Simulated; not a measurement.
C3H3LiMg at 2 levels of theory: results, times and hardware

C3H3LiMg has 8 atoms, and is taken here as neutral and with spin multiplicity 1. A run at the r²SCAN-D4/def2-SVP level (84 basis functions) needed 1.6 s, on 2 threads of an Arm Neoverse V1. Every run below took under ten seconds.

Neighbour distances include: Mg–C 2.60 to 2.67 Å, Li–Mg 2.55 Å, C–C 1.22 to 1.46 Å, Li–C 1.98 Å. Single points, run with an electronic-structure code. Hardware for each run: 2 threads of an Arm Neoverse V1.

Method     Basis                    Energy (hartree)  Wall time  Notes
r²SCAN-D4  def2-SVP (84 functions)  −323.37997        1.6 s      no search from other starts
HF         STO-3G (32 functions)    −318.33809        0.12 s

No cost ratio is given, since the runs differ in settings.

The r²SCAN-D4/def2-SVP run was launched with:
    dft run input.yaml --threads 2 --pin off --max-ram 4350MiB --events-out events.jsonl --progress --plain --runs-dir runs

Each time is the wall time of a single run on a shared host, where other jobs can slow it. The program was a development build of December 2026, and later builds may differ in speed. Unless noted, its times include a search for a lower state from other starts. The results hold for the settings shown, and need not be converged.
